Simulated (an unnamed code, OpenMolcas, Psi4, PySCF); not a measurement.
CClF2NSi: results and run times by method

CClF2NSi (SMILES N#C[Si](F)(F)Cl) has 6 atoms, and is taken here as neutral and with spin multiplicity 1. A run at the CCSD(T)/def2-TZVPP level (208 basis functions) needed 22 s in the unnamed code, on 4 threads of an Arm Neoverse V2.

Neighbour distances: Si–Cl 2.00 Å, Si–F 1.57 Å, Si–C 1.83 Å, C–N 1.15 Å. Single points, computed with the unnamed code. Each run used 4 threads of an Arm Neoverse V2.

Method      Basis                       Energy (hartree)  Correlation energy (hartree)  HOMO–LUMO gap (eV)  Dipole (D)  Wall time  Notes
LDA         def2-TZVPP (208 functions)  −1037.88260       –                             6.53                –           0.86 s
revPBE-D4   def2-TZVPP (208 functions)  −1042.34119       –                             6.70                –           1.3 s
B97M-V      def2-TZVPP (208 functions)  −1042.30164       –                             7.34                –           4.4 s
r²SCAN-D4   def2-TZVPP (208 functions)  −1042.38716       –                             7.23                2.12        3.1 s      also forces
HSE06-D4    def2-TZVPP (208 functions)  −1041.97495       –                             8.31                –           2.4 s
PBE0-D4     def2-TZVPP (208 functions)  −1042.00161       –                             9.11                –           1.8 s
r²SCANh-D4  def2-TZVPP (208 functions)  −1042.36653       –                             8.13                –           3.3 s
PBE-QIDH    def2-TZVPP (208 functions)  −1041.79760       –                             –                   –           3.1 s      14 frozen orbitals
MP2         def2-QZVPP (368 functions)  −1041.23834       −1.22207                      –                   –           9.5 s      14 frozen orbitals
RPA@PBE     def2-TZVPP (208 functions)  −1041.61845       −1.70921                      –                   –           2.7 s      14 frozen orbitals
CCSD(T)     def2-TZVPP (208 functions)  −1041.16444       −1.18371                      –                   –           22 s       14 frozen orbitals

At the same numerical settings on the same kind of machine, PBE-QIDH/def2-TZVPP took about 2.4 times as long as revPBE-D4/def2-TZVPP, RPA@PBE/def2-TZVPP about 2.0 times and CCSD(T)/def2-TZVPP about 17 times. No ratio to revPBE-D4/def2-TZVPP is drawn for r²SCAN-D4/def2-TZVPP or MP2/def2-QZVPP, since the runs differ in settings.

Neighbour distances: Si–Cl 2.00 Å, Si–F 1.57 Å, Si–C 1.83 Å, C–N 1.15 Å. Single points, computed with Psi4 1.11. Settings: cc-pVDZ (92 functions). Hardware for each run: 1 thread of an Intel Xeon 6975P-C (Granite Rapids).

Method      Energy (hartree)  Correlation energy (hartree)  HOMO–LUMO gap (eV)  Dipole (D)  Notes
PBE         −1041.76112       –                             6.75                1.83        also forces
M06-L       −1042.36391       –                             7.40                1.85        also forces
HF          −1039.81134       –                             16.41               1.86        also forces
PBE0        −1041.82859       –                             9.22                1.82        also forces
DSD-PBEP86  −1041.28224       –                             –                   –           14 frozen orbitals; density fitting for correlation
MP2         −1040.67765       −0.86631                      –                   –           14 frozen orbitals
MP3         −1040.68336       −0.87201                      –                   –           14 frozen orbitals
CCSD(T)     −1040.72009       −0.90874                      –                   –           14 frozen orbitals

MP2 gives 95 % of the correlation energy of CCSD(T).

The geometry is the same as just above. Single points, run with OpenMolcas 26.06. Settings: cc-pVDZ (92 functions). Each one ran with 1 thread of an Intel Xeon Platinum 8259CL (Cascade Lake).

Method   Energy (hartree)  Correlation energy (hartree)  HOMO–LUMO gap (eV)  Dipole (D)  Notes
PBE      −1041.76112       –                             6.75                1.83        also forces
r²SCAN   −1042.21352       –                             7.34                1.85        also forces
HF       −1039.81134       –                             16.41               1.86        also forces
PBE0     −1041.82859       –                             9.22                1.82        also forces
B2PLYP   −1041.90859       –                             –                   –           14 frozen orbitals
MP2      −1040.67765       −0.86631                      –                   –           14 frozen orbitals
CCSD(T)  −1040.72009       −0.90874                      –                   –           14 frozen orbitals

MP2 gives 95 % of the correlation energy of CCSD(T).

Neighbour distances: Si–Cl 2.00 Å, Si–F 1.57 Å, Si–C 1.83 Å, C–N 1.15 Å. Single points, computed with PySCF 2.14.0. Settings: def2-TZVPP (208 functions). Hardware for each run: 1 thread of an Intel Xeon at 2.7 GHz.

Method     Energy (hartree)  Correlation energy (hartree)  HOMO–LUMO gap (eV)  Dipole (D)  Notes
PBE-D4     −1041.94151       –                             6.66                2.12
r²SCAN-D4  −1042.38721       –                             7.23                2.12        density fitting with def2-universal-jkfit
ωB97M-V    −1042.47176       –                             13.58               2.13        density fitting with def2-universal-jkfit
MP2        −1041.10300       −1.12227                      –                   –           14 frozen orbitals

No ratio to PBE-D4 is drawn for r²SCAN-D4, ωB97M-V or MP2, since the runs differ in settings.

The CCSD(T)/def2-TZVPP run was launched with:
    dft run in.yaml --threads 4 --pin off --events-out ev --progress --plain --max-ram 10444MiB

Times are wall-clock times, each measured once on a shared host, where other jobs can slow it. The times of the unnamed code are those of a development build of December 2026. Unless noted, its times include a search for a lower state from other starts. Results belong to these settings; their convergence is not shown here.
